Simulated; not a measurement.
# How long does PBE0 take for CH5FO2Si?

CH5FO2Si (SMILES C[Si](O)(O)F) has 10 atoms, and is taken here as neutral and with spin multiplicity 3, which need not be its ground state. A run at the PBE0/def2-TZVPD level (245 basis functions) finished in 90 s, on 1 thread of an Intel Xeon at 2.5 GHz (Skylake/Cascade Lake). Every run below took under five minutes.

Neighbour distances include: Si–F 1.62 Å, Si–O 1.65 to 1.66 Å, Si–C 1.86 Å, O–H 0.97 Å. Single point, run with an electronic-structure code. Settings: def2-TZVPD (245 functions); unrestricted. PBE0 took 90 s on 1 thread of an Intel Xeon at 2.5 GHz (Skylake/Cascade Lake). Result: energy −580.53380 hartree.

Another geometry was used too. Neighbour distances include: Si–F 1.62 Å, Si–O 1.61 to 1.62 Å, Si–C 1.88 Å, O–H 0.95 Å. Single point, computed with an electronic-structure code. Settings: def2-SVP (99 functions); unrestricted; no search from other starts. r²SCAN-D4 took 11 s on 1 thread of an Intel Xeon at 2.5 GHz (Skylake/Cascade Lake). Result: energy −580.28828 hartree.

The PBE0/def2-TZVPD run was launched with `dft run input.yaml --threads 1 --pin off --max-ram 2610MiB --events-out events.jsonl --progress --plain --runs-dir runs`.

Each time is the wall time of a single run on a shared host, where other jobs can slow it. The times of the program are those of a development build of December 2026. Unless noted, its times include a search for a lower state from other starts. The results hold for the settings shown, and need not be converged.
